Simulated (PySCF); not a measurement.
# What mPW1PW91 and PBE0 cost for C8H13BSi

C8H13BSi (SMILES C#CC=C1CCC1BC[SiH3]) has 23 atoms, and is taken here as neutral and with spin multiplicity 1. A run at the PBE0/def2-SVP level (209 basis functions) finished in 30 s in PySCF, on 1 thread of an Intel Xeon Platinum 8259CL (Cascade Lake). Every run below took under five minutes.

Neighbour distances include: Si–C 1.92 Å, C–C 1.20 to 1.55 Å, B–C 1.54 to 1.59 Å, Si–H 1.46 to 1.47 Å. NMR calculation, computed with PySCF 2.14.0 (with in-house routines). Settings: pcSseg-1 (242 functions); density fitting; continuum solvent, tetrahydrofuran. mPW1PW91 took 72 s on 1 thread of an Intel Xeon Platinum 8259CL (Cascade Lake). Result: mean C shielding 112.6 ppm, mean H shielding 28.23 ppm, HOMO–LUMO gap 5.59 eV.

The geometry is the same as above. Single point, computed with PySCF 2.14.0 (with in-house routines). Settings: def2-SVP (209 functions); density fitting; continuum solvent, tetrahydrofuran. PBE0 took 30 s on 1 thread of an Intel Xeon Platinum 8259CL (Cascade Lake). Result: energy −626.02508 hartree, HOMO–LUMO gap 5.57 eV, dipole 1.34 D.

Times are wall-clock times, each measured once on a host shared with other jobs, which makes it rough. Results belong to these settings; their convergence is not shown here.
